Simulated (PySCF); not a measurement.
# C5H11NSi2: results and run times by method

C5H11NSi2 (SMILES [SiH3]Cc1ccn([SiH3])c1) has 19 atoms, and is taken here as neutral and with spin multiplicity 1. An NMR calculation at the PBE0/pcSseg-1 level (205 basis functions) finished in 42 s in PySCF, on 1 thread of an Arm Neoverse V2. Every run below took under five minutes.

Neighbour distances include: Si–N 1.74 Å, Si–C 1.91 Å, C–N 1.37 Å, C–C 1.36 to 1.49 Å. NMR calculation with field gradients and fields on a grid, computed with PySCF 2.14.0 (with in-house routines). Settings: pcSseg-1 (205 functions); density fitting. PBE0 took 42 s on 1 thread of an Arm Neoverse V2. Result: mean C shielding 84.0 ppm, mean H shielding 27.10 ppm, HOMO–LUMO gap 6.34 eV.

Another geometry was used too. Neighbour distances include: Si–N 1.77 Å, Si–C 1.89 Å, C–N 1.38 Å, C–C 1.37 to 1.49 Å. TDDFT calculation with polarisability, run with PySCF 2.14.0 (with in-house routines). Settings: def2-SVPD (256 functions); density fitting; continuum solvent, benzene. ωB97X-D (6 singlets) took 2.0 min on 1 thread of an Arm Neoverse N1. Result: lowest singlet excitation 5.90 eV, HOMO–LUMO gap 9.85 eV.

Times are wall-clock times, each measured once on a host shared with other jobs, which makes it rough. The results hold for the settings shown, and need not be converged.
